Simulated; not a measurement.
# CH7AlSn: results and run times by method

CH7AlSn has 10 atoms, and is taken here as neutral and with spin multiplicity 1. A run at the r²SCAN-D4/def2-SVP level (93 basis functions) took 1.3 s, on 2 threads of an Intel Xeon at 2.7 GHz.

Neighbour distances: Al–Sn 2.91 Å, Al–C 1.98 Å, Al–H 1.70 Å, C–H 1.10 Å. No bond of normal length joins CH6AlSn and H, which come within 2.14 Å. Single points, computed with an electronic-structure code. Each run used 2 threads of an Intel Xeon at 2.7 GHz.

| Method | Basis | Energy (hartree) | Wall time | Notes |
| --- | --- | --- | --- | --- |
| r²SCAN-D4 | def2-SVP (93 functions) | −498.85373 | 1.3 s | no search from other starts; core potential |
| HF | STO-3G (48 functions) | −6243.51057 | 0.61 s |  |

No cost ratio is given, since the runs differ in settings.

The r²SCAN-D4/def2-SVP run was launched with `dft run input.yaml --threads 2 --pin off --max-ram 4350MiB --events-out events.jsonl --progress --plain --runs-dir runs`.

Times are wall-clock times, each measured once on a host shared with other jobs, which makes it rough. The program was a development build of December 2026, and later builds may differ in speed. Unless noted, its times include a search for a lower state from other starts. The results hold for the settings shown, and need not be converged.
